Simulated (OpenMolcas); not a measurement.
# CH2BNO: results and run times by method

CH2BNO (SMILES O=C1BN1) has 6 atoms, and is taken here as neutral and with spin multiplicity 1. A run at the CCSD(T)/cc-pVDZ level (66 basis functions) needed 17 s in OpenMolcas, on 1 thread of an Arm Neoverse V1. Every run below took under a minute.

Neighbour distances include: C–O 1.19 Å, C–N 1.38 Å, B–N 1.39 Å, B–C 1.50 Å. Single points, computed with OpenMolcas 26.06. Hardware for each run: 1 thread of an Arm Neoverse V1.

| Method | Basis | Energy (hartree) | Correlation energy (hartree) | HOMO–LUMO gap (eV) | Dipole (D) | Wall time | Notes |
| --- | --- | --- | --- | --- | --- | --- | --- |
| PBE | def2-SVPD (99 functions) | −193.75036 | – | 3.38 | 3.68 | 46 s | also forces |
| r²SCAN | STO-3G (22 functions) | −191.45011 | – | 4.05 | 2.51 | 9.0 s | also forces |
| HF | def2-SVP (66 functions) | −192.84912 | – | 13.50 | 4.10 | 4.2 s | also forces |
| B3LYP | 6-31G* (64 functions) | −194.10192 | – | 5.55 | 3.53 | 19 s | Cartesian functions; also forces |
| PBE0 | def2-SVP (66 functions) | −193.73896 | – | 6.00 | 3.60 | 18 s | also forces |
| MP2 | def2-SVP (66 functions) | −193.39523 | −0.54611 | – | – | 3.6 s | 4 frozen orbitals |
| CCSD(T) | cc-pVDZ (66 functions) | −193.59428 | −0.58371 | – | – | 17 s | 4 frozen orbitals |

On like hardware and at like settings, PBE0/def2-SVP took about 4.4 times as long as HF/def2-SVP. No ratio to HF/def2-SVP is drawn for B3LYP/6-31G*, MP2/def2-SVP or CCSD(T)/cc-pVDZ, since the runs differ in settings.

The CCSD(T)/cc-pVDZ run was launched with `pymolcas calc.inp > calc.log`.

Each time is the wall time of a single run on a host shared with other jobs, which makes it rough. Results belong to these settings; their convergence is not shown here.
